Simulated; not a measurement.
# CH3AlSn at 3 levels of theory: results, times and hardware

CH3AlSn (SMILES [CH2]1[AlH][Sn]1) has 6 atoms, and is taken here as neutral and with spin multiplicity 1. A run at the CCSD(T)/def2-TZVPP level (165 basis functions) finished in 36 s, on 2 threads of an Arm Neoverse V2.

Neighbour distances include: Al–Sn 2.59 Å, Sn–C 2.47 Å, Al–C 1.96 Å, Al–H 1.57 Å. Single points, run with an electronic-structure code. Each one ran with 2 threads of an Arm Neoverse V2.
- r²SCAN-D4 (def2-SVP, 73 functions; no search from other starts; core potential): 1.3 s; energy −496.48408 hartree
- HF (STO-3G, 44 functions): 0.32 s; energy −6241.31646 hartree

No cost ratio is given, since the runs differ in settings.

Another geometry was used too. Neighbour distances include: Al–Sn 2.52 Å, Sn–C 2.17 Å, Al–C 2.04 Å, Al–H 1.59 Å. Single point, computed with an electronic-structure code. Settings: def2-TZVPP (165 functions); core potential. CCSD(T) (10 frozen orbitals) took 36 s on 2 threads of an Arm Neoverse V2. Result: energy −495.43556 hartree, correlation energy −0.60770 hartree.

The CCSD(T)/def2-TZVPP run was launched with `dft run input.yaml --threads 2 --pin off --max-ram 4350MiB --events-out events.jsonl --progress --plain --runs-dir runs`.

Times are wall-clock times, each measured once on a shared host, where other jobs can slow it. The times of the program are those of a development build of December 2026. Unless noted, its times include a search for a lower state from other starts. Results belong to these settings; their convergence is not shown here.
